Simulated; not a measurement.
What r²SCAN and CCSD(T) cost for C4H7NOSe

C4H7NOSe (SMILES O=C1C[Se]CCN1) has 14 atoms, and is taken here as neutral and with spin multiplicity 1. A run at the CCSD(T)/def2-SVP level (151 basis functions) finished in 49 s, on 4 threads of an Arm Neoverse V2. Every run below took under a minute.

Neighbour distances include: C–Se 1.99 Å, C–O 1.22 Å, C–N 1.37 to 1.45 Å, C–C 1.52 to 1.53 Å. Single points, run with an electronic-structure code. Each one ran with 4 threads of an Arm Neoverse V2.

Method   Basis                       Energy (hartree)  Correlation energy (hartree)  Wall time  Notes
MP2      def2-TZVPP (332 functions)  −2686.19222       −1.36977                      10 s       15 frozen orbitals
CCSD(T)  def2-SVP (151 functions)    −2685.40600       −1.20779                      49 s       15 frozen orbitals

No ratio is drawn from the two times, since the runs differ in settings.

Another geometry was used too. Neighbour distances include: C–Se 1.98 Å, C–O 1.21 Å, C–N 1.35 to 1.44 Å, C–C 1.51 to 1.52 Å. Single point, run with an electronic-structure code. Settings: def2-SVP (151 functions); no search from other starts. r²SCAN-D4 took 2.2 s on 4 threads of an Arm Neoverse V2. Result: energy −2687.51401 hartree.

The CCSD(T)/def2-SVP run was launched with:
    dft run input.yaml --threads 4 --pin off --max-ram 7830MiB --events-out events.jsonl --progress --plain --runs-dir runs

Times are wall-clock times, each measured once on a shared host, where other jobs can slow it. The times of the program are those of a development build of December 2026. Unless noted, its times include a search for a lower state from other starts. Results belong to these settings; their convergence is not shown here.
